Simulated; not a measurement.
# How long does PBE0 take for Na4O2?

Na4O2 has 6 atoms, and is taken here with a charge of −1 and with spin multiplicity 2. A run at the PBE0-D4/def2-TZVPD level (220 basis functions) needed 25 s, on 2 threads of an Arm Neoverse V1, building on an earlier run. Every run below took under a minute.

Neighbour distances: Na–Na 2.62 to 3.92 Å, Na–O 2.00 to 2.14 Å. Single points, computed with an electronic-structure code. Settings: def2-TZVPD (220 functions); unrestricted; no search from other starts; started from an earlier run. Hardware for each run: 2 threads of an Arm Neoverse V1.
- PBE-D4: 13 s; energy −799.15928 hartree
- r²SCAN-D4: 33 s; energy −799.56895 hartree
- PBE0-D4: 25 s; energy −799.17877 hartree

No ratio to PBE-D4 is drawn for r²SCAN-D4 or PBE0-D4, because of a start from an earlier run. The highest filled level lies above zero in at least one run, where the extra charge is then held only by the finite basis.

The PBE0-D4 run was launched with `dft run in.yaml --threads 2 --pin off --events-out ev --progress --plain --max-ram 4352MiB`.

Each time is the wall time of a single run on a host shared with other jobs, which makes it rough. The times of the program are those of a development build of December 2026. Results belong to these settings; their convergence is not shown here.
